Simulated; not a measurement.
# What PBE and CCSD(T) cost for C7H10O2S

C7H10O2S (SMILES COC(C)=O.c1ccsc1) has 20 atoms, and is taken here as neutral and with spin multiplicity 1. A run at the CCSD(T)/def2-TZVPPD level (560 basis functions) needed 43 s, on one NVIDIA H100 GPU and 10 threads of an AMD EPYC 7R13 (Zen 3).

Neighbour distances: C–S 1.71 Å, C–O 1.20 to 1.42 Å, C–C 1.36 to 1.50 Å, C–H 1.08 to 1.09 Å. No bond of normal length joins C4H4S and C3H6O2, which come within 2.57 Å. Single points, computed with an electronic-structure code.

| Method | Basis | Energy (hartree) | Correlation energy (hartree) | Wall time | Hardware | Notes |
| --- | --- | --- | --- | --- | --- | --- |
| PBE-D4 | def2-TZVPPD (560 functions) | −820.91839 | – | 2.0 s | 1 × NVIDIA H100 + 10 threads, AMD EPYC 7R13 (Zen 3) |  |
| revPBE-D4 | def2-TZVPPD (560 functions) | −821.44788 | – | 2.0 s | 1 × NVIDIA H100 + 10 threads, AMD EPYC 7R13 (Zen 3) |  |
| B97M-V | def2-TZVPPD (560 functions) | −821.45475 | – | 2.8 s | 1 × NVIDIA H100 + 10 threads, AMD EPYC 7R13 (Zen 3) |  |
| r²SCAN-D4 | def2-TZVPPD (560 functions) | −821.33042 | – | 2.4 s | 1 × NVIDIA H100 + 10 threads, AMD EPYC 7R13 (Zen 3) |  |
| HF | STO-3G (64 functions) | −808.47404 | – | 0.30 s | 10 threads, AMD EPYC 7R13 (Zen 3) |  |
| B3LYP-D4 | def2-TZVPPD (560 functions) | −821.63982 | – | 2.4 s | 1 × NVIDIA H100 + 10 threads, AMD EPYC 7R13 (Zen 3) |  |
| HSE06-D4 | def2-TZVPPD (560 functions) | −820.94160 | – | 2.3 s | 1 × NVIDIA H100 + 10 threads, AMD EPYC 7R13 (Zen 3) |  |
| ωB97M-V | def2-TZVPPD (560 functions) | −821.39988 | – | 3.3 s | 1 × NVIDIA H100 + 10 threads, AMD EPYC 7R13 (Zen 3) |  |
| B2PLYP | def2-TZVPPD (560 functions) | −821.11893 | – | 3.4 s | 1 × NVIDIA H100 + 10 threads, AMD EPYC 7R13 (Zen 3) | 14 frozen orbitals |
| MP2 | def2-QZVPPD (982 functions) | −820.27270 | −1.91403 | 6.0 s | 1 × NVIDIA H100 + 10 threads, AMD EPYC 7R13 (Zen 3) | 14 frozen orbitals |
| CCSD(T) | def2-TZVPPD (560 functions) | −820.26334 | −1.93336 | 43 s | 1 × NVIDIA H100 + 10 threads, AMD EPYC 7R13 (Zen 3) | 14 frozen orbitals |

No ratio to PBE-D4/def2-TZVPPD is drawn for the higher levels, because of different settings or a GPU on a shared host.

The CCSD(T)/def2-TZVPPD run was launched with `dft run in.yaml --threads 10 --pin off --events-out ev --progress --plain --max-ram 110592MiB --backend cuda --devices 0, --max-vram 75GiB`.

Each time is the wall time of a single run on a shared host, where other jobs can slow it. The times of the program are those of a development build of December 2026. Unless noted, its times include a search for a lower state from other starts. Results belong to these settings; their convergence is not shown here.
